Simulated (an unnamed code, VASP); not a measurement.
# YOs2B2: results and run times by method

The system is a crystal of composition YOs2B2. A run at the r²SCAN level (5 atoms, 10×10×10 k mesh) finished in 9.9 min in VASP, with 1 MPI rank on an AMD EPYC (Zen 5).

Cell: 5 atoms, space group I4/mmm, edges of 3.837, 3.837 and 5.251 Å, angles of 68.6°, 68.6° and 90°, 13.24 Å³ per atom. Single points with forces and stress, run with VASP 6.6.1. Settings: no spin polarisation. Hardware for each run: 1 MPI rank on an AMD EPYC (Zen 5).

| Method | Basis | k mesh | Gap (eV) | Pressure (GPa) | Largest force (eV/Å) | Wall time |
| --- | --- | --- | --- | --- | --- | --- |
| PBE | PAW (B, Os, Y_sv), 600 eV | 5×5×5 | none | 6.6 | 0.026 | 26 s |
| r²SCAN | PAW (B, Os, Y_sv), 660 eV | 10×10×10 | none | 4.7 | 0.343 | 9.9 min |

No ratio is drawn from the two times, since the runs differ in settings. The time of r²SCAN includes a first step with PBE, which took 2.2 min.

Starting cell: 5 atoms, space group I4/mmm, edges of 3.780, 3.780 and 5.173 Å, angles of 68.6°, 68.6° and 90°, 12.66 Å³ per atom. Relaxation of cell and atoms, run with the unnamed code. Further output: DOS, Bader charges, populations and fields on a grid. Settings: plane waves to 500 eV with PAW; a 7×7×7 k mesh; no spin polarisation; started from an earlier run; r²SCAN. Result: relaxed volume 15.06 Å³/atom, no gap.

Each step of the r²SCAN (VASP) run was launched with `mpirun -np 1 vasp_std > vasp.out`.

Times are wall-clock times, each measured once on a host shared with other jobs, which makes it rough. The unnamed code was a development build of December 2026. The results hold for the settings shown, and need not be converged.
